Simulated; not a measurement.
# What PBE and HSE06 cost for Ga32P31Cl

The system is a supercell of composition Ga32P31Cl with a charge of +2 per cell. A run at the HSE06 level (64 atoms, 1×1×1 k mesh) needed 50 s, on one NVIDIA H100 GPU and 2 threads of an AMD EPYC 7R13 (Zen 3). Every run below took under a minute.

Cell: 64 atoms, edges of 10.877 Å, angles of 90°, 20.11 Å³ per atom. Single points with forces, populations and analysis of states, computed with an electronic-structure code. Settings: no spin polarisation. Each one ran with one NVIDIA H100 GPU and 2 threads of an AMD EPYC 7R13 (Zen 3).
- PBE (plane waves to 420 eV with PAW; 1×1×1 shifted mesh; symmetry off): 5.1 s; gap 1.70 eV, largest force 0.018 eV/Å
- PBEsol (plane waves to 420 eV with PAW; 1×1×1 mesh): 4.5 s; gap 0.92 eV, largest force 0.132 eV/Å
- r²SCAN (plane waves to 500 eV with PAW; 1×1×1 shifted mesh; symmetry off): 9.6 s; gap 2.00 eV, largest force 0.061 eV/Å
- HSE06 (plane waves to 420 eV with PAW; 1×1×1 mesh): 50 s; gap 1.78 eV, largest force 0.165 eV/Å

No ratio to PBE is drawn for r²SCAN or HSE06, since the runs differ in settings. From PBEsol to HSE06 the gap goes from 0.92 to 1.78 eV.

The HSE06 run was launched with `dft run in.yaml --threads 2 --pin off --max-ram 20900MiB --runs-dir r --events-out ev --progress --plain --backend cuda --devices 0, --max-vram 18GiB`.

Each time is the wall time of a single run on a host shared with other jobs, which makes it rough. Other jobs may have used the GPU too. The program was a development build of December 2026, and later builds may differ in speed. Gaps lie between the cell's highest filled and lowest empty level on the k mesh. The results hold for the settings shown, and need not be converged.
